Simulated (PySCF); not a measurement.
# C4H4FN at 3 levels of theory: results, times and hardware

C4H4FN (SMILES Fc1cc[nH]c1) has 10 atoms, and is taken here as neutral and with spin multiplicity 1. An NMR calculation at the PBE0/pcSseg-1 level (122 basis functions) took 8.2 s in PySCF, on 1 thread of an Arm Neoverse V1. Every run below took under a minute.

Neighbour distances include: C–F 1.34 Å, C–N 1.36 Å, C–C 1.37 to 1.41 Å, N–H 1.01 Å. NMR calculations with field gradients, computed with PySCF 2.14.0 (with in-house routines). Settings: pcSseg-1 (122 functions); density fitting. Each run used 1 thread of an Arm Neoverse V1.
- LDA: 10 s; mean C shielding 58.6 ppm, mean H shielding 24.78 ppm, HOMO–LUMO gap 5.14 eV
- PBE0: 8.2 s; mean C shielding 65.2 ppm, mean H shielding 25.12 ppm, HOMO–LUMO gap 7.21 eV
- mPW1PW91: 7.9 s; mean C shielding 64.2 ppm, mean H shielding 25.18 ppm, HOMO–LUMO gap 7.21 eV

At the same numerical settings on the same kind of machine, mPW1PW91 took about 0.77 times as long as LDA. A ratio under one can come from fewer iterations or a quieter host. No ratio to LDA is drawn for PBE0, since the runs differ in settings.

Each time is the wall time of a single run on a host shared with other jobs, which makes it rough. The results hold for the settings shown, and need not be converged.
